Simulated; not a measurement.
# The cost of calculations on Be3TeCl4

The system is a crystal of composition Be3TeCl4. A run at the r²SCAN level (8 atoms, 8×8×2 k mesh) took 40 s, on 1 thread of an AMD EPYC 7R43 (Zen 3). Every run below took under a minute.

Cell: 8 atoms, space group P-4m2, edges of 3.586, 3.586 and 15.498 Å, angles of 90°, 24.91 Å³ per atom. Single points with forces and stress, run with an electronic-structure code. Settings: no spin polarisation. Each run used 1 thread of an AMD EPYC 7R43 (Zen 3).
- PBE (plane waves to 420 eV with PAW; 4×4×1 mesh): 4.1 s; gap 2.16 eV, pressure 0.1 GPa, largest force 0.016 eV/Å
- r²SCAN (plane waves to 500 eV with PAW; 8×8×2 mesh): 40 s; gap 2.59 eV, pressure −0.5 GPa, largest force 0.049 eV/Å

No cost ratio is given, since the runs differ in settings.

The r²SCAN run was launched with `dft run input.yaml --threads 1 --pin off --max-ram 2560MiB --backend cpu --events-out ev --progress --plain --runs-dir out`.

Each time is the wall time of a single run on a host shared with other jobs, which makes it rough. The times of the program are those of a development build of December 2026. Gaps are read on the k mesh, which can miss the band edges. Results belong to these settings; their convergence is not shown here.
